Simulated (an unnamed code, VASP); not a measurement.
# The cost of calculations on BePd

The system is a crystal of composition BePd. A run at the HSE06 level (2 atoms, 10×10×10 k mesh) took 5.8 min in the unnamed code, on 2 threads of an Intel Xeon Platinum 8488C (Sapphire Rapids).

Cell: 2 atoms, space group Pm-3m, edges of 2.829 Å, angles of 90°, 11.32 Å³ per atom. Single points with forces, stress, DOS, populations and fields on a grid, computed with the unnamed code. Settings: no spin polarisation.
- PBE (plane waves to 420 eV with PAW; 14×14×14 mesh; also bands on a path and Bader charges): 21 s on 1 thread of an Intel Xeon Platinum 8375C (Ice Lake); no gap, pressure 0.0 GPa
- r²SCAN (plane waves to 500 eV with PAW; 20×20×20 mesh; also bands on a path and Bader charges): 30 s on 1 thread of an Arm Neoverse V2; no gap, pressure −3.2 GPa
- HSE06 (plane waves to 420 eV with PAW; 10×10×10 mesh; also bands on a path): 5.8 min on 2 threads of an Intel Xeon Platinum 8488C (Sapphire Rapids); no gap, pressure −3.7 GPa
- PBE0 (plane waves to 420 eV with PAW; 10×10×10 mesh): 77 s on 2 threads of an Intel Xeon Platinum 8488C (Sapphire Rapids); no gap, pressure −3.5 GPa

No ratio to PBE is drawn for r²SCAN, HSE06 or PBE0, since the runs differ in hardware and settings.

Starting cell: 2 atoms, space group Pm-3m, edges of 2.813 Å, angles of 90°, 11.13 Å³ per atom. Relaxations of cell and atoms, computed with VASP 6.6.1. Settings: plane waves to 600 eV with PAW (Be, Pd); a 14×14×14 k mesh; no spin polarisation.
- LDA: relaxed volume 10.69 Å³/atom, no gap
- r²SCAN: relaxed volume 11.15 Å³/atom, no gap

The cell relaxes to 11.15 Å³ per atom with r²SCAN, against 10.69 with LDA.

The HSE06 run was launched with `dft run input.yaml --threads 2 --pin off --max-ram 5120MiB --backend cpu --events-out ev --progress --plain --runs-dir out`.

Times are wall-clock times, each measured once on a shared host, where other jobs can slow it. The times of the unnamed code are those of a development build of December 2026. The results hold for the settings shown, and need not be converged.
